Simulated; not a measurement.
# CsAuF4 at 4 levels of theory: results, times and hardware

The system is a crystal of composition CsAuF4. A run at the HSE06 level (12 atoms, 4×4×4 k mesh) needed 2.0 min, on one NVIDIA H100 GPU and 2 threads of an AMD EPYC 7R13 (Zen 3). Every run below took under five minutes.

Cell: 12 atoms, space group Immm, edges of 7.643 Å, angles of 138.7°, 128.5° and 68°, 18.88 Å³ per atom. Single points with forces, stress and bands on a path, computed with an electronic-structure code. Settings: no spin polarisation. Each one ran with one NVIDIA H100 GPU and 2 threads of an AMD EPYC 7R13 (Zen 3).
- PBE (plane waves to 420 eV with PAW; 6×6×6 mesh; also fields on a grid): 6.6 s; gap 2.51 eV, pressure 3.1 GPa, largest force 0.362 eV/Å
- r²SCAN (plane waves to 500 eV with PAW; 6×6×6 mesh): 6.8 s; gap 2.93 eV, pressure 0.0 GPa, largest force 0.002 eV/Å
- HSE06 (plane waves to 420 eV with PAW; 4×4×4 mesh; also fields on a grid): 2.0 min; gap 4.55 eV, pressure 0.1 GPa, largest force 0.365 eV/Å
- PBE0 (plane waves to 420 eV with PAW; 4×4×4 mesh): 2.8 min; gap 5.34 eV, pressure 0.1 GPa, largest force 0.355 eV/Å

No ratio to PBE is drawn for r²SCAN, HSE06 or PBE0, since the runs differ in settings.

Starting cell: 12 atoms, space group Immm, edges of 7.782 Å, angles of 136°, 127.2° and 71.1°, 21.29 Å³ per atom. Relaxation of cell and atoms, run with an electronic-structure code. Further output: fields on a grid. Settings: plane waves to 500 eV with PAW; a 6×6×6 k mesh; no spin polarisation. r²SCAN took 2.6 min on one NVIDIA H100 GPU and 2 threads of an AMD EPYC 7R13 (Zen 3). Result: relaxed volume 18.88 Å³/atom, gap 2.93 eV.

Times are wall-clock times, each measured once on a shared host, where other jobs can slow it. Other jobs may have used the GPU too. The times of the program are those of a development build of December 2026. Gaps are read on the k mesh, which can miss the band edges. The results hold for the settings shown, and need not be converged.
